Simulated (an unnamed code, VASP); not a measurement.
# AgCl: results and run times by method

The system is a crystal of composition AgCl. A run at the G₀W₀@PBE level (4 atoms, 3×3×2 k mesh) took 3.7 min in VASP, with 1 MPI rank on an Intel Xeon.

Cell: 4 atoms, space group P6_3/mmc, edges of 4.520, 4.520 and 5.722 Å, angles of 90°, 90° and 120°, 25.31 Å³ per atom. Single points, computed with VASP 6.6.1. Settings: no spin polarisation.

| Method | Basis | k mesh | Gap (eV) | Pressure (GPa) | Wall time | Hardware | Notes |
| --- | --- | --- | --- | --- | --- | --- | --- |
| PBE | PAW (Ag, Cl), 520 eV | 6×6×4 | 1.36 | 1.1 | 28 s | 1 MPI rank, Intel Xeon 6975P-C (Granite Rapids) | also forces and stress |
| r²SCAN | PAW (Ag, Cl), 520 eV | 6×6×4 | 1.77 | −0.1 | 1.9 min | 1 MPI rank, Intel Xeon 6975P-C (Granite Rapids) | also forces and stress |
| HSE06 | PAW (Ag, Cl), 400 eV | 6×6×2 | 2.83 | 0.8 | 37 min | 1 MPI rank, AMD EPYC (Zen 5) | also forces and stress |
| G₀W₀@PBE | PAW (Ag_GW, Cl_GW), 500 eV | 3×3×2 | 2.90 | – | 3.7 min | 1 MPI rank, Intel Xeon | 48 bands; screening to 60 eV; PRECFOCK = Fast |
| G₀W₀@PBEsol | PAW (Ag_GW, Cl_GW), 500 eV | 3×3×2 | 2.63 | – | 11 min | 1 MPI rank, AMD EPYC (Zen 3) | 283 bands; screening to 60 eV; PRECFOCK = Fast |

At the same numerical settings on the same kind of machine, r²SCAN took about 4.2 times as long as PBE. No ratio to PBE is drawn for HSE06, G₀W₀@PBE or G₀W₀@PBEsol, since the runs differ in hardware and settings. From PBE to r²SCAN the gap goes from 1.36 to 1.77 eV. The 2.90 eV of G₀W₀@PBE is a quasiparticle gap; its starting point has 1.36 eV. The times of r²SCAN and HSE06 include a first step with PBE, which took 28 s and 17 s. Of the 11 min for G₀W₀@PBEsol, the GW step itself took 5.5 min.

The cell is the same as above. Single points with forces and stress, computed with the unnamed code. Settings: a 6×6×4 k mesh; no spin polarisation.

| Method | Basis | Gap (eV) | Pressure (GPa) | Notes |
| --- | --- | --- | --- | --- |
| PBE | PAW, 420 eV | 1.36 | 1.2 | also bands on a path |
| r²SCAN | PAW, 500 eV | 1.81 | 0.0 |  |
| HSE06 | PAW, 420 eV | 2.85 | 1.1 | also bands on a path |

No ratio to PBE is drawn for r²SCAN or HSE06, since the runs differ in hardware or settings. From PBE to HSE06 the gap goes from 1.36 to 2.85 eV.

Each step of the G₀W₀@PBE run was launched with `mpirun -np 1 vasp_std > vasp.out`.

Each time is the wall time of a single run on a shared host, where other jobs can slow it. The unnamed code was a development build of December 2026. Gaps are read on the k mesh, which can miss the band edges. Results belong to these settings; their convergence is not shown here.
